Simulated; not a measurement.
# How long does CCSD(T) take for C6H8?

C6H8 (SMILES C#CC(C)C=C) has 14 atoms, and is taken here as neutral and with spin multiplicity 1. A run at the CCSD(T)/def2-SVP level (124 basis functions) needed 35 s, on 2 threads of an Intel Xeon at 2.5 GHz (Skylake/Cascade Lake). Every run below took under a minute.

Neighbour distances: C–C 1.22 to 1.54 Å, C–H 1.07 to 1.11 Å. Single points, run with an electronic-structure code. Each run used 2 threads of an Intel Xeon at 2.5 GHz (Skylake/Cascade Lake).
- MP2 (def2-TZVPP, 298 functions; 6 frozen orbitals): 32 s; energy −232.83465 hartree, correlation energy −0.97377 hartree
- CCSD(T) (def2-SVP, 124 functions; 6 frozen orbitals): 35 s; energy −232.50009 hartree, correlation energy −0.89467 hartree

No ratio is drawn from the two times, since the runs differ in settings.

Another geometry was used too. Neighbour distances: C–C 1.20 to 1.53 Å, C–H 1.05 to 1.10 Å. Single point, computed with an electronic-structure code. Settings: def2-SVP (124 functions); no search from other starts. r²SCAN-D4 took 4.8 s on 2 threads of an Intel Xeon at 2.5 GHz (Skylake/Cascade Lake). Result: energy −233.03108 hartree, HOMO–LUMO gap 5.97 eV.

The CCSD(T)/def2-SVP run was launched with `dft run input.yaml --threads 2 --pin off --max-ram 5220MiB --events-out events.jsonl --progress --plain --runs-dir runs`.

Times are wall-clock times, each measured once on a shared host, where other jobs can slow it. The program was a development build of December 2026, and later builds may differ in speed. Unless noted, its times include a search for a lower state from other starts. Results belong to these settings; their convergence is not shown here.
